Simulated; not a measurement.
NaAlH2O at 6 levels of theory: results, times and hardware

NaAlH2O has 5 atoms, and is taken here as neutral and with spin multiplicity 1. A run at the CCSD(T)/def2-TZVPP level (133 basis functions) needed 13 s, on 2 threads of an Arm Neoverse V1. Every run below took under a minute.

Neighbour distances include: Na–Al 2.74 Å, Al–O 1.81 Å, Na–O 2.21 Å, Al–H 1.64 Å. Single points, run with an electronic-structure code. Settings: def2-TZVPP (133 functions). Hardware for each run: 2 threads of an Arm Neoverse V1.

Method     Energy (hartree)  Correlation energy (hartree)  HOMO–LUMO gap (eV)  Wall time  Notes
PBE-D4     −480.89808        –                             –                   1.4 s
r²SCAN-D4  −481.13354        –                             –                   2.9 s
B3LYP-D4   −481.27491        –                             –                   1.8 s
PBE0-D4    −480.93256        –                             2.98                2.0 s
ωB97M-V    −481.17270        –                             –                   6.5 s
CCSD(T)    −480.41441        −0.53625                      –                   13 s       7 frozen orbitals

At the same numerical settings on the same kind of machine, r²SCAN-D4 took about 2.1 times as long as PBE-D4, ωB97M-V about 4.7 times and CCSD(T) about 9.3 times.

The CCSD(T) run was launched with:
    dft run in.yaml --threads 2 --pin off --events-out ev --progress --plain --max-ram 4352MiB

Each time is the wall time of a single run on a host shared with other jobs, which makes it rough. The program was a development build of December 2026, and later builds may differ in speed. Unless noted, its times include a search for a lower state from other starts. The results hold for the settings shown, and need not be converged.
